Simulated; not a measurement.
# What r²SCAN and PBE0 cost for AlH3SeS

AlH3SeS (SMILES [SH][AlH][SeH]) has 6 atoms, and is taken here as neutral and with spin multiplicity 3, which need not be its ground state. A run at the PBE0/def2-TZVPD level (173 basis functions) finished in 83 s, on 1 thread of an Intel Xeon at 2.5 GHz (Skylake/Cascade Lake). Every run below took under five minutes.

Neighbour distances include: Al–Se 2.32 Å, Al–S 2.19 Å, Se–H 1.48 Å, S–H 1.35 Å. Single point, computed with an electronic-structure code. Settings: def2-TZVPD (173 functions); unrestricted. PBE0 took 83 s on 1 thread of an Intel Xeon at 2.5 GHz (Skylake/Cascade Lake). Result: energy −3043.37491 hartree.

Another geometry was used too. Neighbour distances include: Al–Se 2.30 Å, Al–S 2.19 Å, Se–H 1.45 Å, S–H 1.33 Å. Single point, run with an electronic-structure code. Settings: def2-SVP (83 functions); unrestricted; no search from other starts. r²SCAN-D4 took 12 s on 1 thread of an Intel Xeon at 2.5 GHz (Skylake/Cascade Lake). Result: energy −3043.34020 hartree.

A busy host probably lengthened the run of r²SCAN-D4.

The PBE0/def2-TZVPD run was launched with `dft run input.yaml --threads 1 --pin off --max-ram 2610MiB --events-out events.jsonl --progress --plain --runs-dir runs`.

Times are wall-clock times, each measured once on a shared host, where other jobs can slow it. The times of the program are those of a development build of December 2026. Unless noted, its times include a search for a lower state from other starts. Results belong to these settings; their convergence is not shown here.
